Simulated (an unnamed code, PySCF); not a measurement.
# C6H11O: results and run times by method

C6H11O (SMILES CCC(C#[O+])CC) has 18 atoms, and is taken here with a charge of +1 and with spin multiplicity 1. A run at the CCSD(T)/def2-SVP level (153 basis functions) finished in 36 s in the unnamed code, on 4 threads of an Arm Neoverse V1.

Neighbour distances: C–O 1.12 Å, C–C 1.43 to 1.57 Å, C–H 1.10 to 1.11 Å. Single points, run with the unnamed code. Each one ran with 4 threads of an Arm Neoverse V1.
- MP2 (def2-TZVPP, 371 functions; 7 frozen orbitals): 9.6 s; energy −309.56616 hartree, correlation energy −1.22863 hartree
- CCSD(T) (def2-SVP, 153 functions; 7 frozen orbitals): 36 s; energy −309.10262 hartree, correlation energy −1.11564 hartree

No cost ratio is given, since the runs differ in settings.

Another geometry was used too. Neighbour distances: C–O 1.12 Å, C–C 1.38 to 1.57 Å, C–H 1.09 to 1.10 Å. NMR calculation with field gradients, run with PySCF 2.14.0 (with in-house routines). Settings: pcSseg-1 (174 functions); density fitting; PBE0. Result: mean C shielding 135.1 ppm, mean H shielding 29.44 ppm, HOMO–LUMO gap 7.15 eV.

Neighbour distances: C–O 1.12 Å, C–C 1.38 to 1.57 Å, C–H 1.09 to 1.10 Å. Single point, computed with the unnamed code. Settings: def2-SVP (153 functions); no search from other starts. r²SCAN-D4 took 1.7 s on 4 threads of an Arm Neoverse V1. Result: energy −309.78117 hartree.

The CCSD(T)/def2-SVP run was launched with `dft run input.yaml --threads 4 --pin off --max-ram 7830MiB --events-out events.jsonl --progress --plain --runs-dir runs`.

Times are wall-clock times, each measured once on a shared host, where other jobs can slow it. The times of the unnamed code are those of a development build of December 2026. Unless noted, its times include a search for a lower state from other starts. Results belong to these settings; their convergence is not shown here.
